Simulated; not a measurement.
# What PBE and PBE0 cost for Al13P13H34

Al13P13H34 has 60 atoms, and is taken here with a charge of −1 and with spin multiplicity 2. A run at the PBE0-D4/def2-SVP level (638 basis functions) took 13 s, on one NVIDIA H100 GPU and 4 threads of an AMD EPYC 7R13 (Zen 3). Every run below took under a minute.

Neighbour distances: Al–P 2.35 to 2.48 Å, P–H 1.42 to 1.43 Å, Al–H 1.58 to 1.62 Å. Single points, computed with an electronic-structure code. Settings: def2-SVP (638 functions); unrestricted; no search from other starts; density fitting. Hardware for each run: one NVIDIA H100 GPU and 4 threads of an AMD EPYC 7R13 (Zen 3).
- PBE-D4 (started from an earlier run): 7.5 s; energy −7604.25293 hartree
- PBE0-D4: 13 s; energy −7605.02037 hartree

No cost ratio is given, since the runs differ in settings. The highest filled level lies above zero in at least one run, where the extra charge is then held only by the finite basis.

The PBE0-D4 run was launched with `dft run in.yaml --threads 4 --pin off --events-out ev --progress --plain --max-ram 46080MiB --backend cuda --devices 0, --max-vram 37GiB`.

Times are wall-clock times, each measured once on a host shared with other jobs, which makes it rough. Other jobs may have used the GPU too. The times of the program are those of a development build of December 2026. Results belong to these settings; their convergence is not shown here.
